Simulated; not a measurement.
# GaHOCl at 11 levels of theory: results, times and hardware

GaHOCl has 4 atoms, and is taken here with a charge of +1 and with spin multiplicity 5, which need not be its ground state. A run at the CCSDT(Q)/cc-pVDZ level (64 basis functions) finished in 12 s, on one NVIDIA H100 GPU and 2 threads of an AMD EPYC 7R13 (Zen 3).

Neighbour distances: Ga–Cl 2.28 Å, Ga–O 1.97 Å, O–H 0.97 Å. Single points, run with an electronic-structure code. Settings: cc-pVDZ (64 functions); unrestricted.

| Method | Energy (hartree) | Correlation energy (hartree) | Wall time | Hardware | Notes |
| --- | --- | --- | --- | --- | --- |
| LDA | −2455.22976 | – | 2.7 s | 1 thread, AMD EPYC 7R13 (Zen 3) |  |
| PBE | −2459.75024 | – | 4.1 s | 1 thread, AMD EPYC 7R13 (Zen 3) |  |
| r²SCAN | −2460.23245 | – | 9.5 s | 1 thread, AMD EPYC 7R13 (Zen 3) |  |
| HF | −2457.72307 | – | 9.0 s | 1 thread, AMD EPYC 7R13 (Zen 3) |  |
| B3LYP | −2460.36434 | – | 6.0 s | 1 thread, AMD EPYC 7R13 (Zen 3) |  |
| PBE0 | −2459.82406 | – | 7.0 s | 1 thread, AMD EPYC 7R13 (Zen 3) |  |
| ωB97M-V | −2460.15205 | – | 24 s | 1 thread, AMD EPYC 7R13 (Zen 3) |  |
| B2PLYP | −2459.68211 | – | 11 s | 1 thread, AMD EPYC 7R13 (Zen 3) | 20 frozen orbitals |
| RPA@PBE | −2458.20219 | −0.59306 | 6.5 s | 1 thread, AMD EPYC 7R13 (Zen 3) | 20 frozen orbitals |
| CCSD(T) | −2458.04906 | −0.32600 | 33 s | 1 thread, AMD EPYC 7R13 (Zen 3) | 20 frozen orbitals |
| CCSDT(Q) | −2458.05139 | −0.32830 | 12 s | 1 × NVIDIA H100 + 2 threads, AMD EPYC 7R13 (Zen 3) | 20 frozen orbitals |

No ratio to PBE is drawn for the higher levels, because of different hardware or searches for a lower state. CCSDT(Q) lies 2.33 millihartree below CCSD(T).

The CCSDT(Q) run was launched with `dft run in.yaml --threads 2 --pin off --events-out ev --progress --plain --max-ram 16896MiB --backend cuda --devices 0, --max-vram 18GiB`.

Each time is the wall time of a single run on a host shared with other jobs, which makes it rough. Other jobs may have used the GPU too. The times of the program are those of a development build of December 2026. Unless noted, its times include a search for a lower state from other starts. The results hold for the settings shown, and need not be converged.
